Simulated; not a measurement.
# The cost of calculations on C2H3Mg

C2H3Mg (SMILES C=[CH][Mg]) has 6 atoms, and is taken here as neutral and with spin multiplicity 2. A run at the CCSD(T)/def2-TZVP level (112 basis functions) took 56 s, on 1 thread of an Arm Neoverse V1.

Neighbour distances: Mg–C 2.12 Å, C–C 1.34 Å, C–H 1.10 Å. Single points, run with an electronic-structure code. Settings: unrestricted. Each one ran with 1 thread of an Arm Neoverse V1.
- PBE0 (def2-TZVPD, 136 functions; also forces): 6.9 s; energy −277.84470 hartree, dipole 1.08 D
- CCSD(T) (def2-TZVP, 112 functions; 3 frozen orbitals): 56 s; energy −277.60613 hartree, correlation energy −0.54554 hartree

No ratio is drawn from the two times, since the runs differ in settings.

Another geometry was used too. Neighbour distances: Mg–C 2.16 Å, C–C 1.32 Å, C–H 1.09 to 1.10 Å. Single point, run with an electronic-structure code. Settings: def2-SVP (61 functions); unrestricted; no search from other starts. r²SCAN-D4 took 3.3 s on 1 thread of an Arm Neoverse V1. Result: energy −277.81085 hartree.

The CCSD(T)/def2-TZVP run was launched with `dft run input.yaml --threads 1 --pin off --max-ram 2610MiB --events-out events.jsonl --progress --plain --runs-dir runs`.

Each time is the wall time of a single run on a shared host, where other jobs can slow it. The times of the program are those of a development build of December 2026. Unless noted, its times include a search for a lower state from other starts. The results hold for the settings shown, and need not be converged.
